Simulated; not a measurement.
# How long does CCSD(T) take for C4H3B?

C4H3B has 8 atoms, and is taken here as neutral and with spin multiplicity 1. A run at the CCSD(T)/def2-TZVPP level (197 basis functions) finished in 90 s, on 2 threads of an Arm Neoverse V1. Every run below took under five minutes.

Neighbour distances: C–C 1.33 to 1.79 Å, B–C 1.43 to 1.53 Å, C–H 1.09 Å, B–H 1.18 Å. Single points, run with an electronic-structure code. Settings: def2-TZVPP (197 functions). Each one ran with 2 threads of an Arm Neoverse V1.

| Method | Energy (hartree) | Correlation energy (hartree) | HOMO–LUMO gap (eV) | Wall time | Notes |
| --- | --- | --- | --- | --- | --- |
| PBE-D4 | −178.67433 | – | – | 3.0 s |  |
| r²SCAN-D4 | −178.79769 | – | – | 6.0 s |  |
| B3LYP-D4 | −178.91631 | – | – | 3.4 s |  |
| PBE0-D4 | −178.68408 | – | 4.31 | 4.1 s |  |
| ωB97M-V | −178.83511 | – | – | 13 s |  |
| CCSD(T) | −178.48886 | −0.77505 | – | 90 s | 5 frozen orbitals |

At the same numerical settings on the same kind of machine, r²SCAN-D4 took about 2.0 times as long as PBE-D4, ωB97M-V about 4.2 times and CCSD(T) about 30 times.

The CCSD(T) run was launched with `dft run in.yaml --threads 2 --pin off --events-out ev --progress --plain --max-ram 4352MiB`.

Each time is the wall time of a single run on a host shared with other jobs, which makes it rough. The program was a development build of December 2026, and later builds may differ in speed. Unless noted, its times include a search for a lower state from other starts. Results belong to these settings; their convergence is not shown here.
